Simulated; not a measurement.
# C5H5ClF2 at 2 levels of theory: results, times and hardware

C5H5ClF2 has 13 atoms, and is taken here as neutral and with spin multiplicity 1. A run at the r²SCAN-D4/def2-SVP level (141 basis functions) needed 2.2 s, on 4 threads of an Arm Neoverse V2. Every run below took under ten seconds.

Neighbour distances: C–Cl 1.77 Å, C–F 1.34 to 1.36 Å, C–C 1.53 to 1.90 Å, C–H 1.08 to 1.09 Å. Single points, run with an electronic-structure code. Each one ran with 4 threads of an Arm Neoverse V2.

| Method | Basis | Energy (hartree) | Wall time | Notes |
| --- | --- | --- | --- | --- |
| r²SCAN-D4 | def2-SVP (141 functions) | −852.68131 | 2.2 s | no search from other starts |
| HF | STO-3G (49 functions) | −840.53201 | 0.20 s |  |

No cost ratio is given, since the runs differ in settings.

The r²SCAN-D4/def2-SVP run was launched with `dft run input.yaml --threads 4 --pin off --max-ram 7830MiB --events-out events.jsonl --progress --plain --runs-dir runs`.

Each time is the wall time of a single run on a shared host, where other jobs can slow it. The times of the program are those of a development build of December 2026. Unless noted, its times include a search for a lower state from other starts. Results belong to these settings; their convergence is not shown here.
